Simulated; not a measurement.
# CHBCl: results and run times by method

CHBCl has 4 atoms, and is taken here as neutral and with spin multiplicity 6, which need not be its ground state. A run at the CCSDT(Q)/cc-pVDZ level (51 basis functions) took 55 s, on 1 thread of an Intel Xeon Platinum 8488C (Sapphire Rapids). Every run below took under a minute.

Neighbour distances: C–Cl 1.72 Å, B–C 1.48 Å, C–H 1.09 Å. Single points, computed with an electronic-structure code. Each one ran with 1 thread of an Intel Xeon Platinum 8488C (Sapphire Rapids).

| Method | Basis | Energy (hartree) | Correlation energy (hartree) | Dipole (D) | Wall time | Notes |
| --- | --- | --- | --- | --- | --- | --- |
| PBE | cc-pVDZ (51 functions) | −523.02261 | – | – | 3.6 s | unrestricted |
| revPBE | cc-pVDZ (51 functions) | −523.20775 | – | – | 3.9 s | unrestricted |
| B97M-V | cc-pVDZ (51 functions) | −523.18550 | – | – | 14 s | unrestricted |
| r²SCAN | cc-pVDZ (51 functions) | −523.24343 | – | 5.30 | 8.0 s | unrestricted; also forces |
| HF | cc-pVDZ (51 functions) | −522.23517 | – | – | 1.2 s | unrestricted |
| B3LYP | cc-pVDZ (51 functions) | −523.30568 | – | – | 1.4 s | unrestricted |
| PBE0 | cc-pVDZ (51 functions) | −523.06540 | – | 5.50 | 1.7 s | unrestricted; also forces |
| ωB97M-V | cc-pVDZ (51 functions) | −523.22436 | – | 5.64 | 6.5 s | unrestricted; also forces |
| B2PLYP | cc-pVDZ (51 functions) | −523.06495 | – | – | 2.4 s | 7 frozen orbitals; unrestricted |
| RPA@PBE | cc-pVDZ (51 functions) | −522.69889 | −0.49833 | – | 7.0 s | 7 frozen orbitals; unrestricted |
| FIC-NEVPT4(SD)(5,7) | 6-31G (33 functions) | −522.28994 | – | – | 2.4 s | frozen core; restricted open-shell |
| CCSD(T) | cc-pVDZ (51 functions) | −522.54717 | −0.31200 | – | 23 s | 7 frozen orbitals; unrestricted; also forces |
| CCSDT(Q) | cc-pVDZ (51 functions) | −522.54934 | −0.31417 | – | 55 s | 7 frozen orbitals; unrestricted |

No ratio to PBE/cc-pVDZ is drawn for the higher levels, because of different settings or searches for a lower state. CCSDT(Q)/cc-pVDZ lies 2.17 millihartree below CCSD(T)/cc-pVDZ.

The CCSDT(Q)/cc-pVDZ run was launched with `dft run in.yaml --threads 1 --pin off --events-out ev --progress --plain --max-ram 2393MiB`.

Times are wall-clock times, each measured once on a host shared with other jobs, which makes it rough. The program was a development build of December 2026, and later builds may differ in speed. Unless noted, its times include a search for a lower state from other starts. The results hold for the settings shown, and need not be converged.
